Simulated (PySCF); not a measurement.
# How long does PBE0 take for C10H10?

C10H10 (SMILES C=CC1=C(C=C)C(=C)C=C1) has 20 atoms, and is taken here as neutral and with spin multiplicity 1. An NMR calculation at the PBE0/pcSseg-1 level (220 basis functions) needed 38 s in PySCF, on 1 thread of an Arm Neoverse V1. Every run below took under five minutes.

Neighbour distances: C–C 1.33 to 1.47 Å, C–H 1.07 to 1.08 Å. NMR calculation, computed with PySCF 2.14.0 (with in-house routines). Settings: pcSseg-1 (220 functions); density fitting; continuum solvent, cyclohexane. PBE0 took 38 s on 1 thread of an Arm Neoverse V1. Result: mean C shielding 50.3 ppm, mean H shielding 25.32 ppm, HOMO–LUMO gap 3.68 eV.

Another geometry was used too. Neighbour distances: C–C 1.33 to 1.47 Å, C–H 1.08 to 1.09 Å. NMR calculation, computed with PySCF 2.14.0 (with in-house routines). Settings: pcSseg-1 (220 functions); density fitting. OPBE took 63 s on 1 thread of an Arm Neoverse V1. Result: mean C shielding 57.5 ppm, mean H shielding 25.29 ppm, HOMO–LUMO gap 2.00 eV.

Each time is the wall time of a single run on a shared host, where other jobs can slow it. The results hold for the settings shown, and need not be converged.
